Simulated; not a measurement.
# Timings for Ca3ZnTe4: PBE and r²SCAN

The system is a crystal of composition Ca3ZnTe4. A run at the r²SCAN level (8 atoms, 4×4×4 k mesh) finished in 11 s, on 2 threads of an Arm Neoverse V2. Every run below took under a minute.

Cell: 8 atoms, space group Pm-3m, edges of 6.261 Å, angles of 90°, 30.68 Å³ per atom. Single points with forces and stress, computed with an electronic-structure code. Settings: a 4×4×4 k mesh; no spin polarisation. Hardware for each run: 2 threads of an Arm Neoverse V2.
- PBE (plane waves to 420 eV with PAW; also bands on a path): 6.6 s; no gap, pressure 0.4 GPa
- r²SCAN (plane waves to 500 eV with PAW): 11 s; no gap, pressure 0.0 GPa

No ratio is drawn from the two times, since the runs differ in settings.

The r²SCAN run was launched with `dft run input.yaml --threads 2 --pin off --max-ram 3686MiB --backend cpu --events-out ev --progress --plain --runs-dir out`.

Each time is the wall time of a single run on a host shared with other jobs, which makes it rough. The program was a development build of December 2026, and later builds may differ in speed. The results hold for the settings shown, and need not be converged.
